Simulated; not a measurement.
GeH3O2: results and run times by method

GeH3O2 (SMILES [O][GeH2][OH]) has 6 atoms, and is taken here as neutral and with spin multiplicity 2. A run at the CCSD(T)/cc-pVDZ level (70 basis functions) took 18 s, on 1 thread of an AMD EPYC 9R45 (Zen 5).

Neighbour distances: Ge–O 1.77 to 1.79 Å, Ge–H 1.53 to 1.54 Å, O–H 0.96 Å. Single points, run with an electronic-structure code. Settings: cc-pVDZ (70 functions); unrestricted. Each run used 1 thread of an AMD EPYC 9R45 (Zen 5).

Method   Energy (hartree)  Correlation energy (hartree)  Wall time  Notes
BLYP     −2229.20065       –                             5.1 s
PBE      −2228.69508       –                             5.1 s
r²SCAN   −2229.09412       –                             12 s
HF       −2226.79847       –                             2.5 s
B3LYP    −2229.22143       –                             7.2 s
HSE06    −2228.74773       –                             8.1 s
PBE0     −2228.75376       –                             7.2 s
B2PLYP   −2228.63593       –                             7.8 s      11 frozen orbitals
MP2      −2227.24375       −0.44529                      3.3 s      11 frozen orbitals
RPA@PBE  −2227.48725       −0.74697                      8.1 s      11 frozen orbitals
CCSD(T)  −2227.28578       −0.48731                      18 s       11 frozen orbitals

No ratio to PBE is drawn for the higher levels, because of different settings or searches for a lower state. MP2 gives 91 % of the correlation energy of CCSD(T).

The CCSD(T) run was launched with:
    dft run run.yaml --threads 1 --pin off --max-ram 2610MiB --events-out events.jsonl --progress --plain --runs-dir runs

Times are wall-clock times, each measured once on a host shared with other jobs, which makes it rough. The program was a development build of December 2026, and later builds may differ in speed. Unless noted, its times include a search for a lower state from other starts. The results hold for the settings shown, and need not be converged.
